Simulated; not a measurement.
What HF and r²SCAN cost for C2H2F2Ga

C2H2F2Ga has 7 atoms, and is taken here with a charge of +1 and with spin multiplicity 1. A run at the r²SCAN-D4/def2-SVP level (98 basis functions) took 1.9 s, on 1 thread of an Intel Xeon Platinum 8488C (Sapphire Rapids). Every run below took under ten seconds.

Neighbour distances: Ga–F 1.72 Å, Ga–C 2.41 to 2.43 Å, C–C 1.22 Å, C–H 1.08 Å. Single points, run with an electronic-structure code. Each one ran with 1 thread of an Intel Xeon Platinum 8488C (Sapphire Rapids).

Method     Basis                    Energy (hartree)  HOMO–LUMO gap (eV)  Wall time  Notes
r²SCAN-D4  def2-SVP (98 functions)  −2201.03620       5.47                1.9 s      no search from other starts
HF         STO-3G (40 functions)    −2172.63516       –                   0.28 s

No ratio is drawn from the two times, since the runs differ in settings.

The r²SCAN-D4/def2-SVP run was launched with:
    dft run input.yaml --threads 1 --pin off --max-ram 2610MiB --events-out events.jsonl --progress --plain --runs-dir runs

Each time is the wall time of a single run on a host shared with other jobs, which makes it rough. The program was a development build of December 2026, and later builds may differ in speed. Unless noted, its times include a search for a lower state from other starts. The results hold for the settings shown, and need not be converged.
